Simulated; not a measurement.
K4ZnBi2 at 4 levels of theory: results, times and hardware

The system is a crystal of composition K4ZnBi2. A run at the HSE06 level (14 atoms, 4×4×2 k mesh) took 3.4 min, on one NVIDIA H100 GPU and 2 threads of an AMD EPYC 7R13 (Zen 3). Every run below took under five minutes.

Cell: 14 atoms, space group C222_1, edges of 6.142, 6.142 and 17.326 Å, angles of 90°, 90° and 118.5°, 41.04 Å³ per atom. Single points with forces, stress and bands on a path, run with an electronic-structure code. Settings: no spin polarisation. Each one ran with one NVIDIA H100 GPU and 2 threads of an AMD EPYC 7R13 (Zen 3).

Method  Basis        k mesh  Gap (eV)  Pressure (GPa)  Largest force (eV/Å)  Wall time  Notes
PBE     PAW, 420 eV  6×6×2   0.46      0.6             0.242                 13 s
r²SCAN  PAW, 500 eV  6×6×2   0.88      0.0             0.001                 11 s       also fields on a grid
HSE06   PAW, 420 eV  4×4×2   0.92      0.3             0.076                 3.4 min
PBE0    PAW, 420 eV  4×4×2   1.48      0.2             0.059                 3.7 min    also fields on a grid

No ratio to PBE is drawn for r²SCAN, HSE06 or PBE0, since the runs differ in settings.

Starting cell: 14 atoms, space group C222_1, edges of 6.205, 6.205 and 17.535 Å, angles of 90°, 90° and 118.5°, 42.39 Å³ per atom. Relaxation of cell and atoms, run with an electronic-structure code. Settings: plane waves to 500 eV with PAW; a 4×4×2 k mesh; no spin polarisation. r²SCAN took 26 s on one NVIDIA H100 GPU and 2 threads of an AMD EPYC 7R13 (Zen 3). Result: relaxed volume 41.04 Å³/atom, gap 0.88 eV.

Each time is the wall time of a single run on a host shared with other jobs, which makes it rough. Other jobs may have used the GPU too. The times of the program are those of a development build of December 2026. Gaps are read on the k mesh, which can miss the band edges. The results hold for the settings shown, and need not be converged.
